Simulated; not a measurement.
What r²SCAN and CCSD(T) cost for C4H3FN2O

C4H3FN2O (SMILES O=Cn1ccnc1F) has 11 atoms, and is taken here as neutral and with spin multiplicity 1. A run at the CCSD(T)/def2-SVP level (127 basis functions) needed 71 s, on 2 threads of an Arm Neoverse N1. Every run below took under five minutes.

Neighbour distances include: C–F 1.32 Å, C–O 1.20 Å, C–N 1.28 to 1.40 Å, C–C 1.37 Å. Single points, run with an electronic-structure code. Hardware for each run: 2 threads of an Arm Neoverse N1.

Method   Basis                       Energy (hartree)  Correlation energy (hartree)  Wall time  Notes
MP2      def2-TZVPP (290 functions)  −438.05845        −1.48521                      21 s       8 frozen orbitals
CCSD(T)  def2-SVP (127 functions)    −437.32487        −1.26245                      71 s       8 frozen orbitals

No ratio is drawn from the two times, since the runs differ in settings.

Another geometry was used too. Neighbour distances include: C–F 1.32 Å, C–O 1.19 Å, C–N 1.28 to 1.39 Å, C–C 1.35 Å. Single point, computed with an electronic-structure code. Settings: def2-SVP (127 functions); no search from other starts. r²SCAN-D4 took 4.8 s on 2 threads of an Arm Neoverse N1. Result: energy −438.23465 hartree.

The CCSD(T)/def2-SVP run was launched with:
    dft run input.yaml --threads 2 --pin off --max-ram 4350MiB --events-out events.jsonl --progress --plain --runs-dir runs

Times are wall-clock times, each measured once on a host shared with other jobs, which makes it rough. The times of the program are those of a development build of December 2026. Unless noted, its times include a search for a lower state from other starts. The results hold for the settings shown, and need not be converged.
